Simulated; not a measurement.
# CaB63N64 at 3 levels of theory: results, times and hardware

The system is a supercell of composition CaB63N64 with a charge of +1 per cell. A run at the HSE06 level (128 atoms, 1×1×1 shifted k mesh) took 23 s, on one NVIDIA H100 GPU and 4 threads of an AMD EPYC 7R13 (Zen 3), building on an earlier run. Every run below took under a minute.

Cell: 128 atoms, edges of 10.251 Å, angles of 60°, 5.95 Å³ per atom. Single points with forces, run with an electronic-structure code. Settings: no spin polarisation. Hardware for each run: one NVIDIA H100 GPU and 4 threads of an AMD EPYC 7R13 (Zen 3).

| Method | Basis | k mesh | Gap (eV) | Largest force (eV/Å) | Wall time | Notes |
| --- | --- | --- | --- | --- | --- | --- |
| PBE | PAW (an earlier set), 420 eV | 2×2×2 shifted | 0.16 | 0.740 | 7.5 s | started from an earlier run; also populations and analysis of states |
| r²SCAN | PAW (an earlier set), 500 eV | 1×1×1 shifted | 0.18 | 0.169 | 4.2 s |  |
| HSE06 | PAW (an earlier set), 420 eV | 1×1×1 shifted | 0.75 | 0.345 | 23 s | started from an earlier run; also populations and analysis of states |

No ratio to PBE is drawn for r²SCAN or HSE06, since the runs differ in settings. At one k point in this cell, the results of HSE06 may be off.

Times are wall-clock times, each measured once on a host shared with other jobs, which makes it rough. Other jobs may have used the GPU too. The times of the program are those of a development build of December 2026. Gaps lie between the cell's highest filled and lowest empty level on the k mesh. The 1×1×1 mesh is coarse, and a denser one would cost more. Results belong to these settings; their convergence is not shown here.
